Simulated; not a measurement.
# SnN3H6F at 2 levels of theory: results, times and hardware

SnN3H6F (SMILES [NH2][Sn]([NH2])([NH2])[F]) has 11 atoms, and is taken here as neutral and with spin multiplicity 3, which need not be its ground state. A run at the PBE0/def2-SVPD level (163 basis functions) needed 36 s, on 2 threads of an AMD EPYC 7B13 (Zen 3). Every run below took under a minute.

Neighbour distances: Sn–F 1.96 Å, Sn–N 2.02 Å, N–H 1.02 Å. Single point, computed with an electronic-structure code. Settings: def2-SVPD (163 functions); unrestricted; core potential. PBE0 took 36 s on 2 threads of an AMD EPYC 7B13 (Zen 3). Result: energy −481.40787 hartree.

Another geometry was used too. Neighbour distances: Sn–F 2.00 Å, Sn–N 2.02 Å, N–H 1.01 to 1.02 Å. Single point, run with an electronic-structure code. Settings: def2-SVP (112 functions); unrestricted; no search from other starts; core potential. r²SCAN-D4 took 4.8 s on 2 threads of an AMD EPYC 7B13 (Zen 3). Result: energy −481.60489 hartree.

The PBE0/def2-SVPD run was launched with `dft run input.yaml --threads 2 --pin off --max-ram 5220MiB --events-out events.jsonl --progress --plain --runs-dir runs`.

Each time is the wall time of a single run on a host shared with other jobs, which makes it rough. The times of the program are those of a development build of December 2026. Unless noted, its times include a search for a lower state from other starts. The results hold for the settings shown, and need not be converged.
